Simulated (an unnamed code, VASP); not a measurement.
# The cost of calculations on Li2HgBr4

The system is a crystal of composition Li2HgBr4. A relaxation of cell and atoms at the r²SCAN+rVV10 level (7 atoms, 6×6×6 k mesh) needed 82 s in the unnamed code, on 4 threads of an Arm Neoverse V1.

Starting cell: 7 atoms, space group I-4, edges of 7.165 Å, angles of 132.2°, 132.2° and 69.9°, 28.24 Å³ per atom. Relaxation of cell and atoms, computed with the unnamed code. Further output: fields on a grid. Settings: plane waves to 500 eV with PAW; a 6×6×6 k mesh; no spin polarisation. r²SCAN+rVV10 took 82 s on 4 threads of an Arm Neoverse V1. Result: relaxed volume 28.01 Å³/atom, gap 2.82 eV.

The cell is the same as at the start above. Single point with forces and stress, run with VASP 6.6.1. Settings: plane waves to 750 eV with PAW (Br, Hg, Li_sv); a 6×6×6 k mesh; no spin polarisation; PBEsol. Result: gap 2.43 eV, pressure 0.1 GPa, largest force 0.046 eV/Å.

The r²SCAN+rVV10 run was launched with `dft run input.yaml --threads 4 --pin off --max-ram 4608MiB --backend cpu --events-out ev --progress --plain --runs-dir out`.

Times are wall-clock times, each measured once on a shared host, where other jobs can slow it. The times of the unnamed code are those of a development build of December 2026. Gaps are read on the k mesh, which can miss the band edges. The results hold for the settings shown, and need not be converged.
